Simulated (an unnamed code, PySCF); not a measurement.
The cost of calculations on C3H12AlBO3

C3H12AlBO3 has 20 atoms, and is taken here as neutral and with spin multiplicity 1. A run at the CCSD(T)/def2-SVP level (176 basis functions) took 4.8 min in PySCF, on 4 threads of an Intel Xeon Platinum 8375C (Ice Lake).

Neighbour distances include: Al–O 1.69 to 1.72 Å, B–O 1.59 Å, B–C 1.59 to 1.80 Å, O–H 0.96 to 1.21 Å. The geometry comes from a search for a transition state. Single points, run with PySCF 2.14.0. Settings: density fitting. Each run used 4 threads of an Intel Xeon Platinum 8375C (Ice Lake).

Method     Basis                       Energy (hartree)  Correlation energy (hartree)  HOMO–LUMO gap (eV)  Dipole (D)  Wall time  Notes
PBE-D4     def2-TZVPP (427 functions)  −614.24075        –                             5.10                2.21        39 s
SVWN5      def2-TZVPP (427 functions)  −610.74625        –                             5.02                2.33        29 s
r²SCAN-D4  def2-TZVPP (427 functions)  −614.60106        –                             5.88                2.26        67 s
B3LYP-D4   def2-TZVPP (427 functions)  −614.88293        –                             6.85                2.30        29 s
PBE0-D4    def2-TZVPP (427 functions)  −614.28953        –                             7.37                2.31        36 s
ωB97M-V    def2-TZVPP (427 functions)  −614.64913        –                             11.21               2.28        2.3 min
B2PLYP     def2-TZVPP (427 functions)  −614.41662        –                             –                   –           27 s       12 frozen orbitals
MP2        def2-TZVPP (427 functions)  −613.56522        −1.48331                      –                   –           10 s       12 frozen orbitals
CCSD(T)    def2-SVP (176 functions)    −612.83664        −1.28561                      –                   –           4.8 min    12 frozen orbitals

With matching settings and hardware, ωB97M-V/def2-TZVPP took about 3.6 times as long as PBE-D4/def2-TZVPP, B2PLYP/def2-TZVPP about 0.69 times and MP2/def2-TZVPP about 0.26 times. A ratio under one can come from fewer iterations or a quieter host. No ratio to PBE-D4/def2-TZVPP is drawn for CCSD(T)/def2-SVP, since the runs differ in settings.

Another geometry was used too. Neighbour distances include: Al–O 1.69 to 1.71 Å, B–O 1.59 Å, B–C 1.60 to 1.79 Å, O–H 0.96 to 1.20 Å. The geometry comes from a search for a transition state. Single points, run with the unnamed code. Each run used 8 threads of an Arm Neoverse V2.

Method     Basis                     Energy (hartree)  Dipole (D)  Notes
PBE-D4     def2-TZVPP                −614.23993        2.46        also forces
r²SCAN-D4  def2-TZVPP                −614.60036        2.52        also forces
B3LYP-D4   def2-TZVPP                −614.88219        2.56        also forces
PBE-QIDH   def2-TZVPP                −614.14493        –
MP2        def2-TZVPP                −613.56506        –
CCSD(T)    def2-SVP (164 functions)  −612.83749        –

The CCSD(T)/def2-SVP (PySCF) run was launched with:
    python input.py

Times are wall-clock times, each measured once on a host shared with other jobs, which makes it rough. Results belong to these settings; their convergence is not shown here.
